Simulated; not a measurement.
# CH4SSi: results and run times by method

CH4SSi has 7 atoms, and is taken here with a charge of +1 and with spin multiplicity 2. A run at the CCSD(T)/def2-TZVPP level (171 basis functions) took 52 s, on 4 threads of an Arm Neoverse V1. Every run below took under a minute.

Neighbour distances: Si–S 2.09 Å, C–S 1.81 Å, Si–H 1.52 Å, C–H 1.09 Å. Single points, run with an electronic-structure code. Settings: unrestricted. Each run used 4 threads of an Arm Neoverse V1.

| Method | Basis | Energy (hartree) | Correlation energy (hartree) | Wall time | Notes |
| --- | --- | --- | --- | --- | --- |
| PBE-D4 | def2-TZVPP (171 functions) | −727.52432 | – | 2.2 s |  |
| r²SCAN-D4 | def2-TZVPP (171 functions) | −727.81351 | – | 7.0 s |  |
| B3LYP-D4 | def2-TZVPP (171 functions) | −727.94011 | – | 3.5 s |  |
| PBE0-D4 | def2-TZVPP (171 functions) | −727.58371 | – | 3.6 s |  |
| ωB97M-V | def2-TZVPP (171 functions) | −727.81819 | – | 11 s |  |
| B2PLYP | def2-TZVPP (171 functions) | −727.60361 | – | 7.0 s | 11 frozen orbitals |
| MP2 | def2-QZVPP (317 functions) | −726.86586 | −0.46312 | 39 s | 11 frozen orbitals |
| CCSD(T) | def2-TZVPP (171 functions) | −726.87705 | −0.49591 | 52 s | 11 frozen orbitals |

No ratio to PBE-D4/def2-TZVPP is drawn for the higher levels, because of different settings or searches for a lower state.

The CCSD(T)/def2-TZVPP run was launched with `dft run in.yaml --threads 4 --pin off --events-out ev --progress --plain --max-ram 10444MiB`.

Times are wall-clock times, each measured once on a shared host, where other jobs can slow it. The times of the program are those of a development build of December 2026. Unless noted, its times include a search for a lower state from other starts. Results belong to these settings; their convergence is not shown here.
